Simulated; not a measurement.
# The cost of calculations on C3H10N2Si2

C3H10N2Si2 (SMILES N#C[SiH2]NCC[SiH3]) has 17 atoms, and is taken here as neutral and with spin multiplicity 1. A run at the r²SCAN-D4/def2-SVP level (156 basis functions) took 3.6 s, on 2 threads of an Intel Xeon at 2.7 GHz. Every run below took under ten seconds.

Neighbour distances include: Si–N 1.71 Å, Si–C 1.87 to 1.90 Å, C–N 1.15 to 1.45 Å, C–C 1.53 Å. Single points, computed with an electronic-structure code. Each run used 2 threads of an Intel Xeon at 2.7 GHz.

| Method | Basis | Energy (hartree) | Wall time | Notes |
| --- | --- | --- | --- | --- |
| r²SCAN-D4 | def2-SVP (156 functions) | −808.27923 | 3.6 s | no search from other starts |
| HF | STO-3G (53 functions) | −796.75894 | 0.67 s |  |

No ratio is drawn from the two times, since the runs differ in settings.

The r²SCAN-D4/def2-SVP run was launched with `dft run input.yaml --threads 2 --pin off --max-ram 5220MiB --events-out events.jsonl --progress --plain --runs-dir runs`.

Times are wall-clock times, each measured once on a host shared with other jobs, which makes it rough. The times of the program are those of a development build of December 2026. Unless noted, its times include a search for a lower state from other starts. Results belong to these settings; their convergence is not shown here.
